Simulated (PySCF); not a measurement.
C7H8O2: results and run times by method

C7H8O2 (SMILES C=C1CC(OC=O)C1=C) has 17 atoms, and is taken here as neutral and with spin multiplicity 1. A TDDFT calculation at the PBE0/def2-SVPD level (250 basis functions) took 32 s in PySCF, on 1 thread of an Intel Xeon 6975P-C (Granite Rapids). Every run below took under a minute.

Neighbour distances: C–O 1.20 to 1.43 Å, C–C 1.32 to 1.54 Å, C–H 1.08 to 1.10 Å. TDDFT calculation with polarisability, run with PySCF 2.14.0 (with in-house routines). Settings: def2-SVPD (250 functions); density fitting. PBE0 (3 singlets and 2 triplets; Tamm–Dancoff) took 32 s on 1 thread of an Intel Xeon 6975P-C (Granite Rapids). Result: lowest singlet excitation 5.56 eV, HOMO–LUMO gap 5.49 eV.

The geometry is the same as above. NMR calculation with field gradients and a triplet excitation, computed with PySCF 2.14.0 (with in-house routines). Settings: pcSseg-1 (193 functions); density fitting. HCTH407 took 42 s on 1 thread of an Intel Xeon 6975P-C (Granite Rapids). Result: mean C shielding 72.2 ppm, mean H shielding 26.37 ppm, HOMO–LUMO gap 3.65 eV.

Times are wall-clock times, each measured once on a shared host, where other jobs can slow it. Results belong to these settings; their convergence is not shown here.
